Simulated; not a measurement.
# W24Se47Cl at 3 levels of theory: results, times and hardware

The system is a supercell of composition W24Se47Cl with a charge of −1 per cell. A run at the HSE06 level (72 atoms, 1×1×1 shifted k mesh) needed 47 s, on one NVIDIA H100 GPU and 4 threads of an AMD EPYC 7R13 (Zen 3), building on an earlier run. Every run below took under a minute.

Cell: 72 atoms, edges of 11.258, 11.258 and 12.826 Å, angles of 90°, 90° and 120°, 19.55 Å³ per atom. Single points with forces, computed with an electronic-structure code. Settings: no spin polarisation. Each run used one NVIDIA H100 GPU and 4 threads of an AMD EPYC 7R13 (Zen 3).
- PBE (plane waves to 420 eV with PAW (an earlier set); 2×2×2 shifted mesh; started from an earlier run; also populations and analysis of states): 15 s; gap 0.31 eV, largest force 0.137 eV/Å
- r²SCAN (plane waves to 500 eV with PAW (an earlier set); 2×2×2 shifted mesh): 9.1 s; gap 0.37 eV, largest force 0.386 eV/Å
- HSE06 (plane waves to 420 eV with PAW (an earlier set); 1×1×1 shifted mesh; started from an earlier run; also populations and analysis of states): 47 s; largest force 0.589 eV/Å

No ratio to PBE is drawn for r²SCAN or HSE06, since the runs differ in settings. At one k point in this cell, the results of HSE06 may be off.

Times are wall-clock times, each measured once on a host shared with other jobs, which makes it rough. Other jobs may have used the GPU too. The program was a development build of December 2026, and later builds may differ in speed. Gaps lie between the cell's highest filled and lowest empty level on the k mesh. The results hold for the settings shown, and need not be converged.
